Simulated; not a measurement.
# How long does CCSD(T) take for C2H2FNa?

C2H2FNa has 6 atoms, and is taken here as neutral and with spin multiplicity 1. A run at the CCSD(T)/def2-TZVPP level (153 basis functions) took 34 s, on 2 threads of an Arm Neoverse V1. Every run below took under a minute.

Neighbour distances include: Na–F 2.26 Å, Na–C 2.28 to 2.64 Å, C–F 1.45 Å, C–C 1.30 Å. Single points, computed with an electronic-structure code. Hardware for each run: 2 threads of an Arm Neoverse V1.
- PBE0 (def2-TZVPD, 167 functions; also forces): 3.6 s; energy −339.28504 hartree, HOMO–LUMO gap 4.56 eV, dipole 5.11 D
- CCSD(T) (def2-TZVPP, 153 functions; 4 frozen orbitals): 34 s; energy −339.00641 hartree, correlation energy −0.79408 hartree

No ratio is drawn from the two times, since the runs differ in settings.

Another geometry was used too. Neighbour distances include: Na–F 2.11 Å, Na–C 2.23 to 2.52 Å, C–F 1.44 Å, C–C 1.31 Å. Single point, computed with an electronic-structure code. Settings: def2-SVP (67 functions); no search from other starts. r²SCAN-D4 took 1.1 s on 2 threads of an Arm Neoverse V1. Result: energy −339.18791 hartree.

The CCSD(T)/def2-TZVPP run was launched with `dft run input.yaml --threads 2 --pin off --max-ram 4350MiB --events-out events.jsonl --progress --plain --runs-dir runs`.

Each time is the wall time of a single run on a shared host, where other jobs can slow it. The times of the program are those of a development build of December 2026. Unless noted, its times include a search for a lower state from other starts. The results hold for the settings shown, and need not be converged.
